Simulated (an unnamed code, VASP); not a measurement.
# What r²SCAN cost for TiAgS2

The system is a crystal of composition TiAgS2. A run at the r²SCAN level (4 atoms, 6×6×6 k mesh) took 15 s in the unnamed code, on 1 thread of an Intel Xeon Platinum 8259CL (Cascade Lake).

Cell: 4 atoms, space group R3m, edges of 3.488, 3.488 and 7.095 Å, angles of 75.8°, 90° and 60°, 17.92 Å³ per atom. Single point with forces, stress and fields on a grid, computed with VASP 6.6.1. Settings: plane waves to 520 eV with PAW (Ag, S, Ti_sv); a 6×6×3 shifted k mesh; no spin polarisation; PBEsol. Result: no gap, pressure 1.3 GPa, largest force 1.404 eV/Å.

The forces show that the atoms are well away from equilibrium.

Another cell: 4 atoms, space group R3m, edges of 3.496, 3.496 and 7.111 Å, angles of 75.8°, 90° and 60°, 18.04 Å³ per atom. Single point with forces and stress, computed with the unnamed code. Settings: plane waves to 500 eV with PAW; a 6×6×6 k mesh; no spin polarisation. r²SCAN took 15 s on 1 thread of an Intel Xeon Platinum 8259CL (Cascade Lake). Result: no gap, pressure 4.7 GPa, largest force 1.294 eV/Å.

The forces show that the atoms are well away from equilibrium.

The r²SCAN run was launched with `dft run input.yaml --threads 1 --pin off --max-ram 2560MiB --backend cpu --events-out ev --progress --plain --runs-dir out`.

Times are wall-clock times, each measured once on a shared host, where other jobs can slow it. The unnamed code was a development build of December 2026, and later builds may differ in speed. The results hold for the settings shown, and need not be converged.
